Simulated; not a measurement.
# Lu5In4 at 2 levels of theory: results, times and hardware

The system is a crystal of composition Lu5In4. A relaxation of cell and atoms at the r²SCAN level (18 atoms, 6×6×6 k mesh) needed 6.8 min, on 4 threads of an Arm Neoverse V1. Every run below took under ten minutes.

Starting cell: 18 atoms, space group P6_3/mcm, edges of 9.039, 9.039 and 6.507 Å, angles of 90°, 90° and 120°, 25.58 Å³ per atom. Relaxations of cell and atoms, run with an electronic-structure code. Settings: a 6×6×6 k mesh; no spin polarisation. Each run used 4 threads of an Arm Neoverse V1.

| Method | Basis | Relaxed volume (Å³/atom) | Gap (eV) | Wall time |
| --- | --- | --- | --- | --- |
| PBE | PAW, 420 eV | 26.09 | none | 7.4 min |
| r²SCAN | PAW, 500 eV | 25.55 | none | 6.8 min |

No ratio is drawn from the two times, since the runs differ in settings.

The r²SCAN run was launched with `dft run input.yaml --threads 4 --pin off --max-ram 8192MiB --backend cpu --events-out ev --progress --plain --runs-dir out`.

Times are wall-clock times, each measured once on a shared host, where other jobs can slow it. The times of the program are those of a development build of December 2026. Results belong to these settings; their convergence is not shown here.
